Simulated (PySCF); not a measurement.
# TbB2H8 at 4 levels of theory: results, times and hardware

TbB2H8 has 11 atoms, and is taken here with a charge of +1 and with spin multiplicity 1. A run at the TPSS level (101 basis functions) needed 9.4 s in PySCF, on 2 threads of an Arm Neoverse V1, building on an earlier run. Every run below took under ten seconds.

Neighbour distances: Tb–B 2.42 Å, Tb–H 2.22 Å, B–H 1.20 to 1.27 Å. Single points with forces, computed with PySCF 2.14.0. Settings: Tb lcecp-1-SVP with ECP54, B def2-SVP, H def2-SVP (101 functions); density fitting; 8 f electrons in the core, outside the multiplicity; started from an earlier run. Each run used 2 threads of an Arm Neoverse V1.

| Method | Energy (hartree) | HOMO–LUMO gap (eV) | Wall time |
| --- | --- | --- | --- |
| BLYP | −90.61648 | 3.22 | 5.8 s |
| PBE | −90.60875 | 3.36 | 5.8 s |
| TPSS | −90.76481 | 3.90 | 9.4 s |
| HF | −89.81070 | 12.01 | 2.4 s |

No ratio to PBE is drawn for TPSS, because of a start from an earlier run.

The TPSS run was launched with `OMP_NUM_THREADS=2 python run.py`.

Each time is the wall time of a single run on a host shared with other jobs, which makes it rough. The results hold for the settings shown, and need not be converged.
